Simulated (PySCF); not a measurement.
# C2H4FLiO at 2 levels of theory: results, times and hardware

C2H4FLiO has 9 atoms, and is taken here as neutral and with spin multiplicity 1. An NMR calculation at the PBE0/pcSseg-2 level (221 basis functions) took 20 s in PySCF, on 1 thread of an Intel Xeon 6975P-C (Granite Rapids). Every run below took under a minute.

Neighbour distances include: C–O 1.44 Å, Li–F 1.62 Å, C–C 1.46 Å, Li–O 1.92 Å. TDDFT calculation with polarisability, run with PySCF 2.14.0 (with in-house routines). Settings: def2-SVPD (130 functions); density fitting. CAM-B3LYP (6 singlets and 2 triplets) took 9.9 s on 1 thread of an Intel Xeon 6975P-C (Granite Rapids). Result: lowest singlet excitation 6.53 eV, HOMO–LUMO gap 9.35 eV.

The geometry is the same as above. NMR calculation with field gradients, computed with PySCF 2.14.0 (with in-house routines). Settings: pcSseg-2 (221 functions); density fitting. PBE0 took 20 s on 1 thread of an Intel Xeon 6975P-C (Granite Rapids). Result: mean C shielding 138.3 ppm, mean H shielding 28.15 ppm, HOMO–LUMO gap 7.27 eV.

Each time is the wall time of a single run on a shared host, where other jobs can slow it. The results hold for the settings shown, and need not be converged.
